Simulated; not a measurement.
The cost of calculations on Si2H4

Si2H4 has 6 atoms, and is taken here as neutral and with spin multiplicity 5, which need not be its ground state. A run at the CCSDT(Q)/cc-pVDZ level (56 basis functions) took 64 s, on 1 thread of an Arm Neoverse V1.

Neighbour distances: Si–Si 2.32 Å, Si–H 1.49 Å. Single points, run with an electronic-structure code. Settings: cc-pVDZ (56 functions); unrestricted. Each run used 1 thread of an Arm Neoverse V1.

Method    Energy (hartree)  Correlation energy (hartree)  Wall time  Notes
BLYP      −581.02079        –                             11 s
PBE       −580.73849        –                             11 s
B97M-V    −580.88910        –                             36 s
r²SCAN    −580.99037        –                             20 s
HF        −579.87716        –                             1.3 s
B3LYP     −581.07777        –                             2.8 s
PBE0      −580.79627        –                             3.1 s
ωB97M-V   −580.96462        –                             16 s
B2PLYP    −580.76875        –                             2.9 s      10 frozen orbitals
MP2       −580.03774        −0.16058                      0.45 s     10 frozen orbitals; no search from other starts
RPA@PBE   −580.21872        −0.37170                      12 s       10 frozen orbitals
CCSD(T)   −580.08921        −0.21205                      4.6 s      10 frozen orbitals
CCSDT(Q)  −580.09118        −0.21402                      64 s       10 frozen orbitals

No ratio to PBE is drawn for the higher levels, because of different settings or searches for a lower state. CCSDT(Q) lies 1.97 millihartree below CCSD(T).

The CCSDT(Q) run was launched with:
    dft run in.yaml --threads 1 --pin off --events-out ev --progress --plain --max-ram 2393MiB

Each time is the wall time of a single run on a shared host, where other jobs can slow it. The times of the program are those of a development build of December 2026. Unless noted, its times include a search for a lower state from other starts. The results hold for the settings shown, and need not be converged.
